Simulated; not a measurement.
# How long does B3LYP5 take for GaN2H5S?

GaN2H5S has 9 atoms, and is taken here with a charge of +1 and with spin multiplicity 2. A run at the B3LYP5/ANO-RCC-VTZP level (207 basis functions) finished in 47 s, on 4 threads of an Arm Neoverse V2. Every run below took under a minute.

Neighbour distances: Ga–S 2.20 Å, Ga–N 1.80 to 1.86 Å, S–H 1.35 Å, N–H 0.97 to 1.08 Å. The geometry need not be a minimum. Single point, computed with an electronic-structure code. Settings: STO-3G (42 functions); unrestricted. B3LYP took 3.4 s on 4 threads of an Arm Neoverse V2. Result: energy −2406.95703 hartree.

Another geometry was used too. Neighbour distances: Ga–S 2.13 Å, Ga–N 1.80 to 1.84 Å, S–H 1.29 Å, N–H 0.95 to 1.03 Å. The geometry need not be a minimum. Single point, run with an electronic-structure code. Settings: ANO-RCC-VTZP (207 functions); unrestricted. B3LYP5 took 47 s on 4 threads of an Arm Neoverse V2. Result: energy −2455.38214 hartree.

The B3LYP5/ANO-RCC-VTZP run was launched with `dft run in.yaml --threads 4 --pin off --events-out ev --progress --plain --max-ram 10444MiB`.

Times are wall-clock times, each measured once on a host shared with other jobs, which makes it rough. The times of the program are those of a development build of December 2026. Unless noted, its times include a search for a lower state from other starts. Results belong to these settings; their convergence is not shown here.
